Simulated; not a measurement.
# BeBr3F4: results and run times by method

The system is a crystal of composition BeBr3F4. A run at the r²SCAN level (8 atoms, 6×10×10 k mesh) needed 2.3 min, on 1 thread of an Arm Neoverse V2. Every run below took under five minutes.

Cell: 8 atoms, space group Amm2, edges of 7.092, 6.582 and 6.582 Å, angles of 26.8°, 90° and 90°, 17.32 Å³ per atom. Single points with forces and stress, computed with an electronic-structure code. Settings: a 6×10×10 k mesh; no spin polarisation. Each run used 1 thread of an Arm Neoverse V2.

| Method | Basis | Gap (eV) | Pressure (GPa) | Largest force (eV/Å) | Wall time | Notes |
| --- | --- | --- | --- | --- | --- | --- |
| PBE | PAW, 420 eV | none | 0.0 | 0.003 | 4.5 min | also DOS, populations and fields on a grid |
| r²SCAN | PAW, 500 eV | none | −2.4 | 0.390 | 2.3 min |  |

No ratio is drawn from the two times, since the runs differ in settings.

The r²SCAN run was launched with `dft run input.yaml --threads 1 --pin off --max-ram 2560MiB --backend cpu --events-out ev --progress --plain --runs-dir out`.

Times are wall-clock times, each measured once on a host shared with other jobs, which makes it rough. The program was a development build of December 2026, and later builds may differ in speed. Results belong to these settings; their convergence is not shown here.
